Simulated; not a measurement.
# AlSiNHF at 3 levels of theory: results, times and hardware

AlSiNHF (SMILES [F][Al]1[NH][Si]1) has 5 atoms, and is taken here as neutral and with spin multiplicity 1. A run at the CCSD(T)/def2-TZVPP level (160 basis functions) finished in 32 s, on 1 thread of an Intel Xeon Platinum 8175M (Skylake).

Neighbour distances include: Al–Si 2.39 Å, Al–F 1.66 Å, Si–N 1.75 Å, Al–N 1.83 Å. Single points, computed with an electronic-structure code. Each one ran with 1 thread of an Intel Xeon Platinum 8175M (Skylake).
- PBE0 (def2-TZVPD, 172 functions; also forces): 6.3 s; energy −686.87295 hartree, HOMO–LUMO gap 3.66 eV, dipole 1.66 D
- CCSD(T) (def2-TZVPP, 160 functions; 12 frozen orbitals): 32 s; energy −686.13366 hartree, correlation energy −0.67025 hartree

No ratio is drawn from the two times, since the runs differ in settings.

Another geometry was used too. Neighbour distances include: Al–Si 2.38 Å, Al–F 1.67 Å, Si–N 1.71 Å, Al–N 1.94 Å. Single point, computed with an electronic-structure code. Settings: def2-SVP (69 functions); no search from other starts. r²SCAN-D4 took 2.2 s on 1 thread of an Intel Xeon Platinum 8175M (Skylake). Result: energy −686.75774 hartree, HOMO–LUMO gap 2.44 eV.

The CCSD(T)/def2-TZVPP run was launched with `dft run input.yaml --threads 1 --pin off --max-ram 2610MiB --events-out events.jsonl --progress --plain --runs-dir runs`.

Times are wall-clock times, each measured once on a host shared with other jobs, which makes it rough. The program was a development build of December 2026, and later builds may differ in speed. Unless noted, its times include a search for a lower state from other starts. Results belong to these settings; their convergence is not shown here.
